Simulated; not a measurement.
# Ge6S6 at 2 levels of theory: results, times and hardware

The system is a slab of composition Ge6S6. A relaxation of the atoms at the r²SCAN level (12 atoms, 8×6×1 k mesh) finished in 6.3 min, on 2 threads of an Intel Xeon Platinum 8259CL (Cascade Lake).

Starting cell: 12 atoms, edges of 3.679, 4.358 and 28.332 Å, angles of 90°. Relaxation of the atoms, computed with an electronic-structure code. Settings: plane waves to 420 eV with PAW; a 7×6×1 k mesh; no spin polarisation. PBE-D3(BJ) took 3.7 min on 1 thread of an Intel Xeon Platinum 8259CL (Cascade Lake). Result: gap 1.45 eV.

Another structure of this composition, at the start: 12 atoms, edges of 3.590, 4.547 and 28.471 Å, angles of 90°. Relaxation of the atoms, computed with an electronic-structure code. Further output: fields on a grid. Settings: plane waves to 500 eV with PAW; an 8×6×1 k mesh; no spin polarisation. r²SCAN took 6.3 min on 2 threads of an Intel Xeon Platinum 8259CL (Cascade Lake). Result: gap 1.58 eV.

The r²SCAN run was launched with `dft run input.yaml --threads 2 --pin off --max-ram 5120MiB --backend cpu --events-out ev --progress --plain --runs-dir out`.

Each time is the wall time of a single run on a host shared with other jobs, which makes it rough. The times of the program are those of a development build of December 2026. Gaps lie between the cell's highest filled and lowest empty level on the k mesh. Results belong to these settings; their convergence is not shown here.
